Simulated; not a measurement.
# C5H5BN2: results and run times by method

C5H5BN2 (SMILES N#CB1C=CC=C1N) has 13 atoms, and is taken here as neutral and with spin multiplicity 1. A run at the r²SCAN-D4/def2-SVP level (137 basis functions) finished in 2.5 s, on 2 threads of an Arm Neoverse V2. Every run below took under ten seconds.

Neighbour distances include: C–N 1.15 to 1.35 Å, C–C 1.36 to 1.44 Å, B–C 1.51 to 1.64 Å, N–H 1.00 to 1.01 Å. Single points, computed with an electronic-structure code. Hardware for each run: 2 threads of an Arm Neoverse V2.

| Method | Basis | Energy (hartree) | HOMO–LUMO gap (eV) | Wall time | Notes |
| --- | --- | --- | --- | --- | --- |
| r²SCAN-D4 | def2-SVP (137 functions) | −327.41310 | 0.96 | 2.5 s | no search from other starts |
| HF | STO-3G (45 functions) | −321.70443 | – | 0.24 s |  |

No cost ratio is given, since the runs differ in settings.

The r²SCAN-D4/def2-SVP run was launched with `dft run input.yaml --threads 2 --pin off --max-ram 5220MiB --events-out events.jsonl --progress --plain --runs-dir runs`.

Times are wall-clock times, each measured once on a host shared with other jobs, which makes it rough. The program was a development build of December 2026, and later builds may differ in speed. Unless noted, its times include a search for a lower state from other starts. The results hold for the settings shown, and need not be converged.
